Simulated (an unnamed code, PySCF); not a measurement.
# C2H8O2Si: results and run times by method

C2H8O2Si (SMILES COCO[SiH3]) has 13 atoms, and is taken here as neutral and with spin multiplicity 1. A run at the CCSD(T)/def2-TZVPP level (278 basis functions) needed 4.1 min in the unnamed code, on 4 threads of an Arm Neoverse V2.

Neighbour distances: Si–O 1.64 Å, C–O 1.38 to 1.41 Å, Si–H 1.48 to 1.49 Å, C–H 1.09 to 1.11 Å. Single points, computed with the unnamed code. Each run used 4 threads of an Arm Neoverse V2.

| Method | Basis | Energy (hartree) | Correlation energy (hartree) | HOMO–LUMO gap (eV) | Dipole (D) | Wall time | Notes |
| --- | --- | --- | --- | --- | --- | --- | --- |
| LDA | def2-TZVPP (278 functions) | −518.07263 | – | 5.67 | – | 1.3 s |  |
| revPBE-D4 | def2-TZVPP (278 functions) | −520.96752 | – | 5.89 | – | 2.4 s |  |
| B97M-V | def2-TZVPP (278 functions) | −520.96008 | – | 6.48 | – | 11 s |  |
| r²SCAN-D4 | def2-TZVPP (278 functions) | −520.93053 | – | 6.59 | 1.32 | 5.5 s | also forces |
| BHLYP-D4 | def2-TZVPP (278 functions) | −520.96857 | – | 10.64 | – | 3.2 s |  |
| HSE06-D4 | def2-TZVPP (278 functions) | −520.68419 | – | 7.47 | – | 3.2 s |  |
| PBE0-D4 | def2-TZVPP (278 functions) | −520.70321 | – | 8.25 | – | 3.0 s |  |
| B2PLYP | def2-TZVPP (278 functions) | −520.78654 | – | – | – | 6.0 s | 9 frozen orbitals |
| MP2 | def2-QZVPP (538 functions) | −520.21280 | −1.01542 | – | – | 28 s | 9 frozen orbitals |
| RPA@PBE | def2-TZVPP (278 functions) | −520.67538 | −1.56440 | – | – | 6.0 s | 9 frozen orbitals |
| CCSD(T) | def2-TZVPP (278 functions) | −520.20452 | −1.02765 | – | – | 4.1 min | 9 frozen orbitals |

With matching settings and hardware, B2PLYP/def2-TZVPP took about 4.6 times as long as LDA/def2-TZVPP, RPA@PBE/def2-TZVPP about 4.6 times and CCSD(T)/def2-TZVPP about 190 times. No ratio to LDA/def2-TZVPP is drawn for r²SCAN-D4/def2-TZVPP or MP2/def2-QZVPP, since the runs differ in settings.

Another geometry was used too. Neighbour distances: Si–O 1.68 Å, C–O 1.39 to 1.40 Å, Si–H 1.49 to 1.50 Å, C–H 1.10 to 1.11 Å. NMR calculations, computed with PySCF 2.14.0 (with in-house routines). Settings: pcSseg-2 (299 functions); density fitting. Hardware for each run: 1 thread of an Arm Neoverse V2.

| Method | Mean C shielding (ppm) | Mean H shielding (ppm) | HOMO–LUMO gap (eV) |
| --- | --- | --- | --- |
| PBE | 98.9 | 26.73 | 5.95 |
| B3LYP | 100.5 | 27.10 | 7.91 |

The CCSD(T)/def2-TZVPP run was launched with `dft run in.yaml --threads 4 --pin off --events-out ev --progress --plain --max-ram 10444MiB`.

Each time is the wall time of a single run on a shared host, where other jobs can slow it. The unnamed code was a development build of December 2026, and later builds may differ in speed. Unless noted, its times include a search for a lower state from other starts. The results hold for the settings shown, and need not be converged.
